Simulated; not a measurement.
# What PBE and PBE0 cost for RuSO3

RuSO3 has 5 atoms, and is taken here as neutral and with spin multiplicity 3, which need not be its ground state. A run at the PBE0-D4/def2-TZVP level (170 basis functions) took 13 s, on 4 threads of an Arm Neoverse V2. Every run below took under a minute.

Neighbour distances: Ru–S 2.10 Å, Ru–O 1.68 Å. Single points, run with an electronic-structure code. Settings: def2-TZVP (170 functions); unrestricted; no search from other starts; core potential. Each one ran with 4 threads of an Arm Neoverse V2.

| Method | Energy (hartree) | Wall time | Notes |
| --- | --- | --- | --- |
| PBE-D4 | −718.50298 | 17 s | started from an earlier run |
| r²SCAN-D4 | −718.75355 | 52 s | started from an earlier run |
| PBE0-D4 | −718.40125 | 13 s |  |

No ratio to PBE-D4 is drawn for r²SCAN-D4 or PBE0-D4, because of different settings or a start from an earlier run.

The PBE0-D4 run was launched with `dft run in.yaml --threads 4 --pin off --events-out ev --progress --plain --max-ram 3916MiB`.

Times are wall-clock times, each measured once on a host shared with other jobs, which makes it rough. The program was a development build of December 2026, and later builds may differ in speed. The results hold for the settings shown, and need not be converged.
